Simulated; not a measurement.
# How long does CCSD(T) take for C2H4BF?

C2H4BF has 8 atoms, and is taken here as neutral and with spin multiplicity 1. A run at the CCSD(T)/def2-TZVPP level (180 basis functions) finished in 40 s, on 2 threads of an Arm Neoverse V1. Every run below took under a minute.

Neighbour distances include: C–C 1.35 Å, B–C 1.47 Å, F–H 0.93 Å, C–H 1.08 Å. No bond of normal length joins C2H3B and HF, which come within 2.35 Å. Single points, computed with an electronic-structure code. Settings: def2-TZVPP (180 functions). Each run used 2 threads of an Arm Neoverse V1.

| Method | Energy (hartree) | Correlation energy (hartree) | HOMO–LUMO gap (eV) | Wall time | Notes |
| --- | --- | --- | --- | --- | --- |
| PBE-D4 | −203.08153 | – | – | 1.6 s |  |
| r²SCAN-D4 | −203.21522 | – | – | 3.2 s |  |
| B3LYP-D4 | −203.34199 | – | – | 2.1 s |  |
| PBE0-D4 | −203.09766 | – | 7.64 | 2.1 s |  |
| ωB97M-V | −203.24885 | – | – | 6.5 s |  |
| CCSD(T) | −202.93088 | −0.72424 | – | 40 s | 4 frozen orbitals |

At the same numerical settings on the same kind of machine, r²SCAN-D4 took about 2.0 times as long as PBE-D4, ωB97M-V about 4.1 times and CCSD(T) about 25 times.

The CCSD(T) run was launched with `dft run in.yaml --threads 2 --pin off --events-out ev --progress --plain --max-ram 4352MiB`.

Each time is the wall time of a single run on a host shared with other jobs, which makes it rough. The times of the program are those of a development build of December 2026. Unless noted, its times include a search for a lower state from other starts. Results belong to these settings; their convergence is not shown here.
